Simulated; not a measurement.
# Mg63CrSi32: results and run times by method

The system is a supercell of composition Mg63CrSi32. A run at the HSE06 level (96 atoms, 1×1×1 shifted k mesh) finished in 48 s, on one NVIDIA GB200 GPU and 8 threads of an Arm Neoverse V2. Every run below took under a minute.

Cell: 96 atoms, edges of 12.649 Å, angles of 90°, 21.08 Å³ per atom. Single point with forces, populations and analysis of states, computed with an electronic-structure code. Settings: plane waves to 420 eV with PAW; a 1×1×1 shifted k mesh; no spin polarisation; symmetry off. HSE06 took 48 s on one NVIDIA GB200 GPU and 8 threads of an Arm Neoverse V2. Result: gap 0.93 eV, largest force 0.976 eV/Å.

The forces show that the atoms are well away from equilibrium.

Starting cell: 96 atoms, edges of 12.649 Å, angles of 90°, 21.08 Å³ per atom. Its atoms' positions may differ from those above. Relaxation of the atoms, run with an electronic-structure code. Further output: populations. Settings: plane waves to 420 eV with PAW; a 1×1×1 shifted k mesh; spin-polarised; symmetry off. PBEsol took 6.0 s on one NVIDIA GB200 GPU and 8 threads of an Arm Neoverse V2. Result: no gap, net moment 4.00 μB.

The HSE06 run was launched with `dft run in.yaml --threads 8 --pin off --max-ram 118750MiB --runs-dir r --events-out ev --progress --plain --backend cuda --devices 0, --max-vram 170GiB`.

Times are wall-clock times, each measured once on a shared host, where other jobs can slow it. Other jobs may have used the GPU too. The times of the program are those of a development build of December 2026. With spin, its times can include a search for a lower state. Gaps lie between the cell's highest filled and lowest empty level on the k mesh. The 1×1×1 mesh is coarse, and a denser one would cost more. The results hold for the settings shown, and need not be converged.
